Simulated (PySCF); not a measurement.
# The cost of calculations on C7H16Ge

C7H16Ge (SMILES CC[CH]1CCC[CH2][GeH2]1) has 24 atoms, and is taken here as neutral and with spin multiplicity 1. An NMR calculation at the PBE0/pcSseg-1 level (240 basis functions) took 70 s in PySCF, on 1 thread of an Arm Neoverse V1. Every run below took under five minutes.

Neighbour distances: Ge–C 1.96 to 1.97 Å, C–C 1.52 to 1.53 Å, Ge–H 1.54 to 1.55 Å, C–H 1.10 to 1.11 Å. NMR calculations, computed with PySCF 2.14.0 (with in-house routines). Settings: pcSseg-1 (240 functions); density fitting. Each one ran with 1 thread of an Arm Neoverse V1.

| Method | Mean C shielding (ppm) | Mean H shielding (ppm) | HOMO–LUMO gap (eV) | Wall time | Notes |
| --- | --- | --- | --- | --- | --- |
| KT2 | 153.8 | 29.52 | 6.59 | 72 s |  |
| PBE0 | 157.3 | 29.73 | 8.66 | 70 s | also field gradients and fields on a grid |

No cost ratio is given, since the runs differ in settings.

Times are wall-clock times, each measured once on a shared host, where other jobs can slow it. The results hold for the settings shown, and need not be converged.
